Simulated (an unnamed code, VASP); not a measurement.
# How long does r²SCAN take for BaH2?

The system is a crystal of composition BaH2. A relaxation of cell and atoms at the r²SCAN+rVV10 level (3 atoms, 6×6×4 k mesh) needed 66 s in the unnamed code, on 2 threads of an Arm Neoverse V1.

Starting cell: 3 atoms, space group P-6m2, edges of 3.958, 3.958 and 7.062 Å, angles of 90°, 90° and 120°, 31.94 Å³ per atom. Relaxation of cell and atoms, computed with the unnamed code. Settings: plane waves to 500 eV with PAW; a 6×6×4 k mesh; no spin polarisation. r²SCAN+rVV10 took 66 s on 2 threads of an Arm Neoverse V1. Result: relaxed volume 27.21 Å³/atom, gap 2.16 eV.

The cell is the same as at the start above. Single point with forces and stress, run with VASP 6.6.1. Settings: plane waves to 500 eV with PAW (Ba_sv, H); a 9×9×2 k mesh; no spin polarisation; PBEsol. Result: gap 2.18 eV, pressure 0.3 GPa, largest force 0.055 eV/Å.

The r²SCAN+rVV10 run was launched with `dft run input.yaml --threads 2 --pin off --max-ram 2211MiB --backend cpu --events-out ev --progress --plain --runs-dir out`.

Times are wall-clock times, each measured once on a host shared with other jobs, which makes it rough. The times of the unnamed code are those of a development build of December 2026. Gaps are read on the k mesh, which can miss the band edges. The results hold for the settings shown, and need not be converged.
